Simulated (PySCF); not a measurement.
# How long does PBE0 take for C5H15GeN?

C5H15GeN (SMILES C[NH][GeH2][C](C)(C)C) has 22 atoms, and is taken here as neutral and with spin multiplicity 1. An NMR calculation at the PBE0/pcSseg-1 level (218 basis functions) took 40 s in PySCF, on 1 thread of an Arm Neoverse V1. Every run below took under a minute.

Neighbour distances include: Ge–N 1.84 Å, Ge–C 1.98 Å, C–N 1.44 Å, C–C 1.53 Å. NMR calculations, computed with PySCF 2.14.0 (with in-house routines). Settings: pcSseg-1 (218 functions); density fitting. Each one ran with 1 thread of an Arm Neoverse V1.
- PBE0 (continuum solvent, water): 40 s; mean C shielding 156.5 ppm, mean H shielding 29.51 ppm, HOMO–LUMO gap 7.62 eV
- ωB97X-D: 53 s; mean C shielding 156.5 ppm, mean H shielding 29.71 ppm, HOMO–LUMO gap 11.15 eV

No cost ratio is given, since the runs differ in settings.

Times are wall-clock times, each measured once on a host shared with other jobs, which makes it rough. The results hold for the settings shown, and need not be converged.
